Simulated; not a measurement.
# What PBE and PBE0 cost for Ge25SbH34

Ge25SbH34 has 60 atoms, and is taken here with a charge of +1 and with spin multiplicity 1. A run at the PBE0-D4/def2-SVP level (996 basis functions) needed 12 s, on one NVIDIA H100 GPU and 11 threads of an AMD EPYC 7R13 (Zen 3).

Neighbour distances: Ge–Sb 2.64 to 2.86 Å, Ge–Ge 2.43 to 2.45 Å, Ge–H 1.54 to 1.55 Å. Single points, computed with an electronic-structure code. Settings: def2-SVP (996 functions); no search from other starts; density fitting; core potential. Each run used one NVIDIA H100 GPU and 11 threads of an AMD EPYC 7R13 (Zen 3).

| Method | Energy (hartree) | HOMO–LUMO gap (eV) | Wall time | Notes |
| --- | --- | --- | --- | --- |
| PBE-D4 | −52171.86815 | 1.34 | 6.0 s | started from an earlier run |
| PBE0-D4 | −52173.28749 | 2.76 | 12 s |  |
| r²SCAN0-D4 | −52179.21537 | 2.86 | 15 s | started from an earlier run |

No ratio to PBE-D4 is drawn for PBE0-D4 or r²SCAN0-D4, because of different settings or a start from an earlier run.

The PBE0-D4 run was launched with `dft run in.yaml --threads 11 --pin off --events-out ev --progress --plain --max-ram 110592MiB --backend cuda --devices 0, --max-vram 75GiB`.

Times are wall-clock times, each measured once on a shared host, where other jobs can slow it. The times of the program are those of a development build of December 2026. The results hold for the settings shown, and need not be converged.
